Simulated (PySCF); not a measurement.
# C5H9NO2: results and run times by method

C5H9NO2 (SMILES C=CC(=O)N(C)OC) has 17 atoms, and is taken here as neutral and with spin multiplicity 1. An NMR calculation at the PBE0/pcSseg-1 level (181 basis functions) needed 25 s in PySCF, on 1 thread of an Intel Xeon at 2.6 GHz.

Neighbour distances include: N–O 1.39 Å, C–O 1.22 to 1.42 Å, C–N 1.36 to 1.44 Å, C–C 1.32 to 1.48 Å. NMR calculation, run with PySCF 2.14.0 (with in-house routines). Settings: pcSseg-1 (181 functions); density fitting. PBE0 took 25 s on 1 thread of an Intel Xeon at 2.6 GHz. Result: mean C shielding 81.6 ppm, mean H shielding 27.10 ppm, HOMO–LUMO gap 6.06 eV.

Neighbour distances include: N–O 1.39 Å, C–O 1.22 to 1.42 Å, C–N 1.36 to 1.44 Å, C–C 1.32 to 1.48 Å. NMR calculation, run with PySCF 2.14.0 (with in-house routines). Settings: pcSseg-1 (181 functions); density fitting. BHandHLYP took 37 s on 1 thread of an Arm Neoverse N1. Result: mean C shielding 79.7 ppm, mean H shielding 27.31 ppm, HOMO–LUMO gap 8.41 eV.

Each time is the wall time of a single run on a host shared with other jobs, which makes it rough. The results hold for the settings shown, and need not be converged.
